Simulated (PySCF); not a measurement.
# SmH2S2 at 2 levels of theory: results, times and hardware

SmH2S2 has 5 atoms, and is taken here as neutral and with spin multiplicity 1. A run at the ωB97X level (77 basis functions) took 3.0 s in PySCF, on 2 threads of an Arm Neoverse V2, building on an earlier run. Every run below took under ten seconds.

Neighbour distances: Sm–S 2.76 Å, S–H 1.36 Å. Single points with forces, computed with PySCF 2.14.0. Settings: Sm lcecp-0-SVP with ECP52, S def2-SVP, H def2-SVP (77 functions); density fitting; 6 f electrons in the core, outside the multiplicity; started from an earlier run. Each run used 2 threads of an Arm Neoverse V2.
- TPSS: 3.3 s; energy −826.33320 hartree, HOMO–LUMO gap 2.63 eV, dipole 8.00 D
- ωB97X: 3.0 s; energy −826.27846 hartree, HOMO–LUMO gap 7.92 eV, dipole 8.71 D

No ratio is drawn from the two times, because of a start from an earlier run.

The ωB97X run was launched with `OMP_NUM_THREADS=2 python run.py`.

Each time is the wall time of a single run on a host shared with other jobs, which makes it rough. Results belong to these settings; their convergence is not shown here.
